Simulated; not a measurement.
# The cost of calculations on AlSiHClF2

AlSiHClF2 (SMILES [F][AlH-]([F])[Si]Cl) has 6 atoms, and is taken here with a charge of −1 and with spin multiplicity 3, which need not be its ground state. A run at the r²SCAN-D4/def2-SVPD level (129 basis functions) took 4.5 s, on 2 threads of an Intel Xeon Platinum 8375C (Ice Lake). Every run below took under ten seconds.

Neighbour distances: Si–Cl 2.23 Å, Al–Si 2.40 Å, Al–F 1.69 Å, Al–H 1.56 Å. Single points, computed with an electronic-structure code. Settings: unrestricted. Hardware for each run: 2 threads of an Intel Xeon Platinum 8375C (Ice Lake).
- r²SCAN-D4 (def2-SVPD, 129 functions; no search from other starts): 4.5 s; energy −1192.01966 hartree
- HF (STO-3G, 38 functions): 0.38 s; energy −1175.83601 hartree

No ratio is drawn from the two times, since the runs differ in settings.

The r²SCAN-D4/def2-SVPD run was launched with `dft run input.yaml --threads 2 --pin off --max-ram 4350MiB --events-out events.jsonl --progress --plain --runs-dir runs`.

Each time is the wall time of a single run on a shared host, where other jobs can slow it. The program was a development build of December 2026, and later builds may differ in speed. Unless noted, its times include a search for a lower state from other starts. Results belong to these settings; their convergence is not shown here.
